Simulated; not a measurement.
# The cost of calculations on MnO2

The system is a crystal of composition MnO2. A run at the r²SCAN level (12 atoms, 4×4×4 k mesh) finished in 2.1 min, on 2 threads of an Arm Neoverse V1.

Starting cell: 12 atoms, space group Imma, edges of 7.585 Å, angles of 136.2°, 94.2° and 101.8°, 23.28 Å³ per atom. Relaxation of cell and atoms, run with an electronic-structure code. Settings: plane waves to 420 eV with PAW; an 8×8×8 k mesh; no spin polarisation. PBE took 15 min on 2 threads of an Arm Neoverse V1. Result: relaxed volume 21.84 Å³/atom, no gap.

Another cell: 12 atoms, space group Imma, edges of 7.521 Å, angles of 136.2°, 94.4° and 101.6°, 22.72 Å³ per atom. Single point with forces, stress and populations, computed with an electronic-structure code. Settings: plane waves to 500 eV with PAW; a 4×4×4 k mesh; spin-polarised. r²SCAN took 2.1 min on 2 threads of an Arm Neoverse V1. Result: no gap, pressure 5.5 GPa, largest force 0.292 eV/Å, net moment 12.00 μB.

The r²SCAN run was launched with `dft run input.yaml --threads 2 --pin off --max-ram 5120MiB --backend cpu --events-out ev --progress --plain --runs-dir out`.

Each time is the wall time of a single run on a shared host, where other jobs can slow it. The program was a development build of December 2026, and later builds may differ in speed. Some runs may not have reached the lowest state. Results belong to these settings; their convergence is not shown here.
